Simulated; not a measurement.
How long does r²SCAN take for Cu2PbH4?

The system is a crystal of composition Cu2PbH4. A relaxation of cell and atoms at the r²SCAN+rVV10 level (7 atoms, 8×8×8 k mesh) took 2.0 min, on 4 threads of an Arm Neoverse V1. Every run below took under five minutes.

Starting cell: 7 atoms, space group R-3m, edges of 8.385 Å, angles of 21.1°, 9.56 Å³ per atom. Relaxation of cell and atoms, computed with an electronic-structure code. Settings: plane waves to 500 eV with PAW; an 8×8×8 k mesh; no spin polarisation. r²SCAN+rVV10 took 2.0 min on 4 threads of an Arm Neoverse V1. Result: relaxed volume 10.47 Å³/atom, no gap.

Starting cell: 7 atoms, space group R-3m, edges of 11.530 Å, angles of 17.4°, 17.03 Å³ per atom. Relaxation of cell and atoms, run with an electronic-structure code. Settings: plane waves to 420 eV with PAW; an 8×8×8 k mesh; no spin polarisation. PBEsol took 82 s on 4 threads of an Arm Neoverse V1. Result: relaxed volume 9.56 Å³/atom, no gap.

The r²SCAN+rVV10 run was launched with:
    dft run input.yaml --threads 4 --pin off --max-ram 4608MiB --backend cpu --events-out ev --progress --plain --runs-dir out

Times are wall-clock times, each measured once on a shared host, where other jobs can slow it. The times of the program are those of a development build of December 2026. The results hold for the settings shown, and need not be converged.
